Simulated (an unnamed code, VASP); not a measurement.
# The cost of calculations on Na3I2

The system is a slab of composition Na3I2. A relaxation of the atoms at the r²SCAN level (5 atoms, 6×6×1 k mesh) took 69 s in the unnamed code, on 1 thread of an AMD EPYC 7B13 (Zen 3).

Starting cell: 5 atoms, edges of 4.573, 4.573 and 22.467 Å, angles of 90°, 90° and 120°. Relaxation of the atoms, computed with the unnamed code. Settings: plane waves to 500 eV with PAW; a 6×6×1 k mesh; no spin polarisation. r²SCAN took 69 s on 1 thread of an AMD EPYC 7B13 (Zen 3). Result: no gap.

Another structure of this composition: 5 atoms, edges of 4.577, 4.577 and 22.606 Å, angles of 90°, 90° and 60°. Single point with forces, stress and fields on a grid, computed with VASP 6.6.1. Settings: plane waves to 400 eV with PAW (I, Na_pv); a 4×4×1 k mesh; no spin polarisation; PBE-D3(BJ). Result: no gap, largest force 3.389 eV/Å.

The forces show that the atoms are well away from equilibrium.

The r²SCAN run was launched with `dft run input.yaml --threads 1 --pin off --max-ram 3072MiB --backend cpu --events-out ev --progress --plain --runs-dir out`.

Times are wall-clock times, each measured once on a shared host, where other jobs can slow it. The unnamed code was a development build of December 2026, and later builds may differ in speed. The results hold for the settings shown, and need not be converged.
